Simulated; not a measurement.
# Timings for CH2GaLiSe: HF and r²SCAN

CH2GaLiSe has 6 atoms, and is taken here with a charge of +1 and with spin multiplicity 2. A run at the r²SCAN-D4/def2-SVP level (97 basis functions) needed 4.8 s, on 2 threads of an Arm Neoverse V1. Every run below took under a minute.

Neighbour distances include: Ga–Se 3.01 Å, C–Se 1.88 Å, Ga–C 2.46 Å, Li–Se 2.40 Å. Single points, run with an electronic-structure code. Settings: unrestricted. Each run used 2 threads of an Arm Neoverse V1.

| Method | Basis | Energy (hartree) | Wall time | Notes |
| --- | --- | --- | --- | --- |
| r²SCAN-D4 | def2-SVP (97 functions) | −4372.40732 | 4.8 s | no search from other starts |
| HF | STO-3G (48 functions) | −4320.28091 | 12 s |  |

No ratio is drawn from the two times, since the runs differ in settings. ⟨S²⟩ of the unrestricted determinant reaches 1.49, against 0.75 for a pure spin state.

The r²SCAN-D4/def2-SVP run was launched with `dft run input.yaml --threads 2 --pin off --max-ram 4350MiB --events-out events.jsonl --progress --plain --runs-dir runs`.

Each time is the wall time of a single run on a host shared with other jobs, which makes it rough. The times of the program are those of a development build of December 2026. Unless noted, its times include a search for a lower state from other starts. The results hold for the settings shown, and need not be converged.
